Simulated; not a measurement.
# Timings for MnF2: PBE, CCSD(T) and more

MnF2 has 3 atoms, and is taken here with a charge of +1 and with spin multiplicity 1. A run at the CCSD(T)/def2-TZVPP level (126 basis functions) took 41 s, on 4 threads of an Arm Neoverse V1, building on an earlier run. Every run below took under a minute.

Neighbour distances: Mn–F 1.76 Å. Single points, run with an electronic-structure code. Hardware for each run: 4 threads of an Arm Neoverse V1.

| Method | Basis | Energy (hartree) | Correlation energy (hartree) | HOMO–LUMO gap (eV) | Wall time | Notes |
| --- | --- | --- | --- | --- | --- | --- |
| PBE-D4 | def2-TZVP (107 functions) | −1349.96811 | – | 0.01 | 2.6 s | no search from other starts; started from an earlier run |
| r²SCAN-D4 | def2-TZVP (107 functions) | −1350.25998 | – | 0.92 | 18 s | no search from other starts; started from an earlier run |
| PBE0-D4 | def2-TZVP (107 functions) | −1349.93547 | – | 4.40 | 22 s |  |
| CCSD(T) | def2-TZVPP (126 functions) | −1349.36859 | −1.07067 | – | 41 s | 7 frozen orbitals; no search from other starts; started from an earlier run |

No ratio to PBE-D4/def2-TZVP is drawn for r²SCAN-D4/def2-TZVP, PBE0-D4/def2-TZVP or CCSD(T)/def2-TZVPP, because of different settings or a start from an earlier run. The T1 diagnostic reaches 0.070, so coupled cluster is less dependable here than usual.

The CCSD(T)/def2-TZVPP run was launched with `dft run in.yaml --threads 4 --pin off --events-out ev --progress --plain --max-ram 3916MiB`.

Each time is the wall time of a single run on a shared host, where other jobs can slow it. The times of the program are those of a development build of December 2026. Unless noted, its times include a search for a lower state from other starts. Results belong to these settings; their convergence is not shown here.
